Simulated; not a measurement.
Timings for NaGa32O48: PBE, HSE06 and more

The system is a supercell of composition NaGa32O48 with a charge of −1 per cell. A run at the HSE06 level (81 atoms, 1×1×1 k mesh) finished in 2.4 min, on 8 threads of an Arm Neoverse V2, building on an earlier run. Every run below took under five minutes.

Cell: 81 atoms, edges of 10.798 Å, angles of 55.9°, 9.94 Å³ per atom. Single points with forces, computed with an electronic-structure code. Settings: no spin polarisation. Hardware for each run: 8 threads of an Arm Neoverse V2.

Method  Basis                         k mesh         Gap (eV)  Largest force (eV/Å)  Wall time  Notes
PBE     PAW (an earlier set), 420 eV  2×2×2 shifted  0.56      0.062                 76 s       started from an earlier run; also populations and analysis of states
r²SCAN  PAW (an earlier set), 500 eV  1×1×1          3.04      0.119                 16 s
HSE06   PAW (an earlier set), 420 eV  1×1×1          3.32      0.141                 2.4 min    started from an earlier run; also populations and analysis of states

No ratio to PBE is drawn for r²SCAN or HSE06, since the runs differ in settings. At one k point in this cell, the results of HSE06 may be off.

The HSE06 run was launched with:
    dft run input.yaml --threads 8 --pin off --max-ram 19783MiB --backend cpu --events-out ev --progress --plain --runs-dir out

Times are wall-clock times, each measured once on a host shared with other jobs, which makes it rough. The times of the program are those of a development build of December 2026. Gaps lie between the cell's highest filled and lowest empty level on the k mesh. The 1×1×1 mesh is coarse, and a denser one would cost more. The results hold for the settings shown, and need not be converged.
